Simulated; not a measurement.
# What PBEsol and HSE06 cost for Al33P32

The system is a supercell of composition Al33P32. A run at the HSE06 level (65 atoms, 1×1×1 shifted k mesh) needed 19 s, on one NVIDIA GB200 GPU and 8 threads of an Arm Neoverse V2. Every run below took under a minute.

Cell: 65 atoms, edges of 10.940 Å, angles of 90°, 20.14 Å³ per atom. Single point with forces, populations and analysis of states, run with an electronic-structure code. Settings: plane waves to 420 eV with PAW; a 1×1×1 shifted k mesh; spin-polarised; symmetry off. HSE06 took 19 s on one NVIDIA GB200 GPU and 8 threads of an Arm Neoverse V2. Result: largest force 0.088 eV/Å.

At one k point in this cell, the results of HSE06 may be off.

Starting cell: 65 atoms, edges of 10.940 Å, angles of 90°, 20.14 Å³ per atom. Its atoms' positions may differ from those above. Relaxation of the atoms, run with an electronic-structure code. Further output: populations. Settings: plane waves to 420 eV with PAW; a 1×1×1 shifted k mesh; spin-polarised; symmetry off. PBEsol took 5.3 s on one NVIDIA GB200 GPU and 8 threads of an Arm Neoverse V2. Result: gap 0.07 eV, net moment 1.00 μB.

The HSE06 run was launched with `dft run in.yaml --threads 8 --pin off --max-ram 118750MiB --runs-dir r --events-out ev --progress --plain --backend cuda --devices 0, --max-vram 170GiB`.

Times are wall-clock times, each measured once on a host shared with other jobs, which makes it rough. Other jobs may have used the GPU too. The times of the program are those of a development build of December 2026. With spin, its times can include a search for a lower state. Gaps lie between the cell's highest filled and lowest empty level on the k mesh. The results hold for the settings shown, and need not be converged.
